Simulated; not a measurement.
What PBE and CCSD(T) cost for C3H6OSSi

C3H6OSSi (SMILES C=C[SiH2]C(=O)S) has 12 atoms, and is taken here as neutral and with spin multiplicity 1. A run at the CCSD(T)/def2-TZVPP level (292 basis functions) took 3.1 min, on 4 threads of an Intel Xeon at 2.6 GHz. Every run below took under five minutes.

Neighbour distances include: C–S 1.79 Å, Si–C 1.85 to 1.93 Å, C–O 1.20 Å, C–C 1.33 Å. Single points, run with an electronic-structure code. Each one ran with 4 threads of an Intel Xeon at 2.6 GHz.

Method     Basis                       Energy (hartree)  Correlation energy (hartree)  HOMO–LUMO gap (eV)  Dipole (D)  Wall time  Notes
PBE-D4     def2-TZVPP (292 functions)  −880.36681        –                             3.41                1.51        3.1 s      also forces
r²SCAN-D4  def2-TZVPP (292 functions)  −880.75134        –                             3.80                1.60        5.0 s      also forces
B3LYP-D4   def2-TZVPP (292 functions)  −880.97151        –                             5.30                1.71        6.5 s      also forces
PBE0-D4    def2-TZVPP (292 functions)  −880.43036        –                             5.72                –           4.0 s
ωB97X-V    def2-TZVPP (292 functions)  −880.74005        –                             10.27               –           9.0 s
B2PLYP     def2-TZVPP (292 functions)  −880.50732        –                             –                   –           7.0 s      14 frozen orbitals
MP2        def2-QZVPP (548 functions)  −879.60165        −1.07724                      –                   –           29 s       14 frozen orbitals
CCSD(T)    def2-TZVPP (292 functions)  −879.60037        −1.10465                      –                   –           3.1 min    14 frozen orbitals

With matching settings and hardware, r²SCAN-D4/def2-TZVPP took about 1.6 times as long as PBE-D4/def2-TZVPP, and B3LYP-D4/def2-TZVPP about 2.1 times. No ratio to PBE-D4/def2-TZVPP is drawn for the other higher levels, since the runs differ in settings.

The CCSD(T)/def2-TZVPP run was launched with:
    dft run in.yaml --threads 4 --pin off --events-out ev --progress --plain --max-ram 10444MiB

Each time is the wall time of a single run on a shared host, where other jobs can slow it. The program was a development build of December 2026, and later builds may differ in speed. Unless noted, its times include a search for a lower state from other starts. The results hold for the settings shown, and need not be converged.
